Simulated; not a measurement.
What PBE and CCSD(T) cost for GeH2O2ClF

GeH2O2ClF (SMILES [OH][Ge]([OH])([F])[Cl]) has 7 atoms, and is taken here as neutral and with spin multiplicity 1. A run at the CCSD(T)/def2-TZVPP level (211 basis functions) took 6.5 s, on one NVIDIA H100 GPU and 2 threads of an AMD EPYC 7R13 (Zen 3).

Neighbour distances: Ge–Cl 2.11 Å, Ge–F 1.72 Å, Ge–O 1.74 to 1.75 Å, O–H 0.96 Å. Single points, computed with an electronic-structure code.

Method     Basis                       Energy (hartree)  Correlation energy (hartree)  HOMO–LUMO gap (eV)  Dipole (D)  Wall time  Hardware                                            Notes
PBE-D4     def2-TZVPP (211 functions)  −2788.22635       –                             6.08                1.90        2.7 s      2 threads, AMD EPYC 7R13 (Zen 3)                    also forces
r²SCAN-D4  def2-TZVPP (211 functions)  −2788.82864       –                             6.89                1.95        5.5 s      2 threads, AMD EPYC 7R13 (Zen 3)                    also forces
B3LYP-D4   def2-TZVPP (211 functions)  −2789.04100       –                             8.08                1.91        5.5 s      2 threads, AMD EPYC 7R13 (Zen 3)                    also forces
PBE0-D4    def2-TZVPP (211 functions)  −2788.31306       –                             8.76                –           3.7 s      2 threads, AMD EPYC 7R13 (Zen 3)
ωB97M-V    def2-TZVPP (211 functions)  −2788.77639       –                             13.01               1.92        12 s       2 threads, AMD EPYC 7R13 (Zen 3)                    also forces
B2PLYP     def2-TZVPP (211 functions)  −2788.33660       –                             –                   –           6.0 s      2 threads, AMD EPYC 7R13 (Zen 3)                    17 frozen orbitals
MP2        def2-QZVPP (390 functions)  −2787.05777       −1.50979                      –                   –           4.9 s      1 × NVIDIA H100 + 2 threads, AMD EPYC 7R13 (Zen 3)  17 frozen orbitals
CCSD(T)    def2-TZVPP (211 functions)  −2786.69812       −1.21730                      –                   –           6.5 s      1 × NVIDIA H100 + 2 threads, AMD EPYC 7R13 (Zen 3)  17 frozen orbitals

At the same numerical settings on the same kind of machine, r²SCAN-D4/def2-TZVPP took about 2.0 times as long as PBE-D4/def2-TZVPP, and ωB97M-V/def2-TZVPP about 4.4 times. No ratio to PBE-D4/def2-TZVPP is drawn for some of the others, since the runs differ in hardware or settings.

Neighbour distances at the start: Ge–Cl 2.06 Å, Ge–F 1.76 Å, Ge–O 1.70 to 1.72 Å, O–H 0.96 Å. Geometry optimisation, run with an electronic-structure code. Settings: def2-TZVP (190 functions). PBE0-D4 took 36 s on one NVIDIA H100 GPU and 2 threads of an AMD EPYC 7R13 (Zen 3). Result: energy −2788.30984 hartree, dipole 1.97 D.

The CCSD(T)/def2-TZVPP run was launched with:
    dft run in.yaml --threads 2 --pin off --events-out ev --progress --plain --max-ram 22528MiB --backend cuda --devices 0, --max-vram 18GiB

Times are wall-clock times, each measured once on a host shared with other jobs, which makes it rough. Other jobs may have used the GPU too. The program was a development build of December 2026, and later builds may differ in speed. Unless noted, its times include a search for a lower state from other starts. Results belong to these settings; their convergence is not shown here.
